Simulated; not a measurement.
# What HF and r²SCAN cost for CH9AlOSi2

CH9AlOSi2 has 14 atoms, and is taken here as neutral and with spin multiplicity 1. A run at the r²SCAN-D4/def2-SVP level (127 basis functions) needed 4.8 s, on 2 threads of an Intel Xeon at 2.5 GHz (Skylake/Cascade Lake). Every run below took under ten seconds.

Neighbour distances include: Al–Si 2.71 Å, Si–O 1.65 to 1.73 Å, Al–O 1.96 Å, Si–C 1.88 Å. Single points, run with an electronic-structure code. Each run used 2 threads of an Intel Xeon at 2.5 GHz (Skylake/Cascade Lake).

| Method | Basis | Energy (hartree) | Wall time | Notes |
| --- | --- | --- | --- | --- |
| r²SCAN-D4 | def2-SVP (127 functions) | −939.74143 | 4.8 s | no search from other starts |
| HF | STO-3G (46 functions) | −926.81231 | 0.61 s |  |

No cost ratio is given, since the runs differ in settings.

The r²SCAN-D4/def2-SVP run was launched with `dft run input.yaml --threads 2 --pin off --max-ram 4350MiB --events-out events.jsonl --progress --plain --runs-dir runs`.

Each time is the wall time of a single run on a host shared with other jobs, which makes it rough. The program was a development build of December 2026, and later builds may differ in speed. Unless noted, its times include a search for a lower state from other starts. The results hold for the settings shown, and need not be converged.
